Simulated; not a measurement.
# CH3AsO2 at 11 levels of theory: results, times and hardware

CH3AsO2 has 7 atoms, and is taken here as neutral and with spin multiplicity 1. A run at the CCSD(T)/def2-TZVPP level (183 basis functions) took 27 s, on 2 threads of an AMD EPYC 7B13 (Zen 3). Every run below took under a minute.

Neighbour distances include: As–O 1.81 Å, C–As 2.29 Å, C–O 1.42 Å, As–H 1.56 Å. Single points, computed with an electronic-structure code. Hardware for each run: 2 threads of an AMD EPYC 7B13 (Zen 3).

| Method | Basis | Energy (hartree) | Correlation energy (hartree) | HOMO–LUMO gap (eV) | Dipole (D) | Wall time | Notes |
| --- | --- | --- | --- | --- | --- | --- | --- |
| BLYP-D4 | def2-TZVPP (183 functions) | −2426.30875 | – | 3.26 | – | 1.8 s |  |
| revPBE-D4 | def2-TZVPP (183 functions) | −2426.06767 | – | 3.30 | – | 1.8 s |  |
| B97M-V | def2-TZVPP (183 functions) | −2425.82943 | – | 3.91 | – | 8.0 s |  |
| r²SCAN-D4 | def2-TZVPP (183 functions) | −2426.18168 | – | 3.72 | 0.82 | 4.2 s | also forces |
| BHLYP-D4 | def2-TZVPP (183 functions) | −2426.17303 | – | 7.87 | – | 2.8 s |  |
| HSE06-D4 | def2-TZVPP (183 functions) | −2425.80497 | – | 4.79 | – | 3.1 s |  |
| PBE0-D4 | def2-TZVPP (183 functions) | −2425.81206 | – | 5.58 | – | 2.7 s |  |
| B2PLYP | def2-TZVPP (183 functions) | −2425.78408 | – | – | – | 4.9 s | 12 frozen orbitals |
| MP2 | def2-QZVPP (350 functions) | −2424.87225 | −1.22752 | – | – | 17 s | 12 frozen orbitals |
| RPA@PBE | def2-TZVPP (183 functions) | −2424.90608 | −1.38170 | – | – | 4.5 s | 12 frozen orbitals |
| CCSD(T) | def2-TZVPP (183 functions) | −2424.53497 | −0.94502 | – | – | 27 s | 12 frozen orbitals |

With matching settings and hardware, B2PLYP/def2-TZVPP took about 2.8 times as long as BLYP-D4/def2-TZVPP, RPA@PBE/def2-TZVPP about 2.6 times and CCSD(T)/def2-TZVPP about 15 times. No ratio to BLYP-D4/def2-TZVPP is drawn for r²SCAN-D4/def2-TZVPP or MP2/def2-QZVPP, since the runs differ in settings.

The CCSD(T)/def2-TZVPP run was launched with `dft run in.yaml --threads 2 --pin off --events-out ev --progress --plain --max-ram 4352MiB`.

Each time is the wall time of a single run on a host shared with other jobs, which makes it rough. The times of the program are those of a development build of December 2026. Unless noted, its times include a search for a lower state from other starts. The results hold for the settings shown, and need not be converged.
